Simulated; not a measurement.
# CH7BN2Si2: results and run times by method

CH7BN2Si2 has 13 atoms, and is taken here as neutral and with spin multiplicity 1. A run at the CCSD(T)/def2-SVP level (127 basis functions) took 40 s, on 2 threads of an Intel Xeon at 2.5 GHz (Skylake/Cascade Lake). Every run below took under a minute.

Neighbour distances include: Si–Si 2.66 Å, Si–N 1.72 to 1.75 Å, Si–C 1.87 Å, B–Si 2.02 to 2.29 Å. Single points, run with an electronic-structure code. Each one ran with 2 threads of an Intel Xeon at 2.5 GHz (Skylake/Cascade Lake).
- MP2 (def2-TZVPP, 306 functions; 14 frozen orbitals): 36 s; energy −754.40553 hartree, correlation energy −0.91520 hartree
- CCSD(T) (def2-SVP, 127 functions; 14 frozen orbitals): 40 s; energy −753.90444 hartree, correlation energy −0.83128 hartree

No cost ratio is given, since the runs differ in settings.

The CCSD(T)/def2-SVP run was launched with `dft run input.yaml --threads 2 --pin off --max-ram 5220MiB --events-out events.jsonl --progress --plain --runs-dir runs`.

Each time is the wall time of a single run on a host shared with other jobs, which makes it rough. The times of the program are those of a development build of December 2026. Unless noted, its times include a search for a lower state from other starts. The results hold for the settings shown, and need not be converged.
